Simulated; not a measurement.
What HF and r²SCAN cost for GaSiNH2ClF

GaSiNH2ClF has 7 atoms, and is taken here as neutral and with spin multiplicity 1. A run at the r²SCAN-D4/def2-SVP level (106 basis functions) finished in 1.1 s, on 2 threads of an Intel Xeon 6975P-C (Granite Rapids).

Neighbour distances include: Ga–Cl 2.38 Å, Ga–Si 2.72 Å, Si–Cl 2.49 Å, Si–F 1.64 Å. Single points, run with an electronic-structure code. Each run used 2 threads of an Intel Xeon 6975P-C (Granite Rapids).

Method     Basis                     Energy (hartree)  HOMO–LUMO gap (eV)  Wall time  Notes
r²SCAN-D4  def2-SVP (106 functions)  −2829.73019       3.15                1.1 s      no search from other starts
HF         STO-3G (48 functions)     −2794.04553       –                   0.76 s

No ratio is drawn from the two times, since the runs differ in settings.

The r²SCAN-D4/def2-SVP run was launched with:
    dft run input.yaml --threads 2 --pin off --max-ram 4350MiB --events-out events.jsonl --progress --plain --runs-dir runs

Each time is the wall time of a single run on a host shared with other jobs, which makes it rough. The times of the program are those of a development build of December 2026. Unless noted, its times include a search for a lower state from other starts. The results hold for the settings shown, and need not be converged.
